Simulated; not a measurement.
What PBE and r²SCAN cost for MnAu2

The system is a crystal of composition MnAu2. A relaxation of cell and atoms at the r²SCAN level (3 atoms, 20×20×20 k mesh) needed 3.0 min, on 4 threads of an Intel Xeon Platinum 8488C (Sapphire Rapids).

Starting cell: 3 atoms, space group I4/mmm, edges of 4.990 Å, angles of 140.3°, 140.3° and 57.4°, 16.75 Å³ per atom. Relaxations of cell and atoms, computed with an electronic-structure code. Further output: populations. Settings: a 20×20×20 k mesh; spin-polarised.

Method  Basis        Relaxed volume (Å³/atom)  Gap (eV)  Net moment (μB)  Wall time  Hardware
PBE     PAW, 420 eV  16.90                     none      4.04             1.8 min    4 threads, AMD EPYC 7R13 (Zen 3)
r²SCAN  PAW, 500 eV  16.73                     none      4.20             3.0 min    4 threads, Intel Xeon Platinum 8488C (Sapphire Rapids)

No ratio is drawn from the two times, since the runs differ in hardware and settings.

The r²SCAN run was launched with:
    dft run input.yaml --threads 4 --pin off --max-ram 8192MiB --backend cpu --events-out ev --progress --plain --runs-dir out

Times are wall-clock times, each measured once on a host shared with other jobs, which makes it rough. The program was a development build of December 2026, and later builds may differ in speed. With spin, its times can include a search for a lower state. Some runs may not have reached the lowest state. The results hold for the settings shown, and need not be converged.
